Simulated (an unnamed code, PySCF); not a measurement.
# Timings for AlNH3SCl: PBE, PBE0 and more

AlNH3SCl (SMILES [NH2][Al]([SH])[Cl]) has 7 atoms, and is taken here as neutral and with spin multiplicity 1. A geometry optimisation at the PBE0-D4/def2-TZVP level (160 basis functions) finished in 15 s in the unnamed code, on 1 thread of an AMD EPYC 9R45 (Zen 5).

Neighbour distances at the start include: Al–Cl 2.11 Å, Al–S 2.19 Å, Al–N 1.77 Å, S–H 1.36 Å. Geometry optimisations, computed with the unnamed code. Settings: def2-TZVP (160 functions).

| Method | Energy (hartree) | Dipole (D) | Wall time | Hardware |
| --- | --- | --- | --- | --- |
| PBE-D4 | −1157.03904 | 2.90 | 43 s | 1 thread, Intel Xeon Platinum 8259CL (Cascade Lake) |
| PBE0-D4 | −1157.13608 | 2.93 | 15 s | 1 thread, AMD EPYC 9R45 (Zen 5) |

No ratio is drawn from the two times, since the runs differ in hardware.

Another geometry was used too. Neighbour distances include: Al–Cl 2.09 Å, Al–S 2.17 Å, Al–N 1.75 Å, S–H 1.34 Å. The geometry need not be a minimum. Single point, run with PySCF 2.14.0. Settings: STO-6G (35 functions). MP2 result: energy −1151.42804 hartree, correlation energy −0.10344 hartree.

The PBE0-D4/def2-TZVP run was launched with `dft run input.yaml --threads 1 --pin off --max-ram 2560MiB --backend cpu --events-out ev --progress --plain --runs-dir out`.

Each time is the wall time of a single run on a host shared with other jobs, which makes it rough. The unnamed code was a development build of December 2026, and later builds may differ in speed. Unless noted, its times include a search for a lower state from other starts. The results hold for the settings shown, and need not be converged.
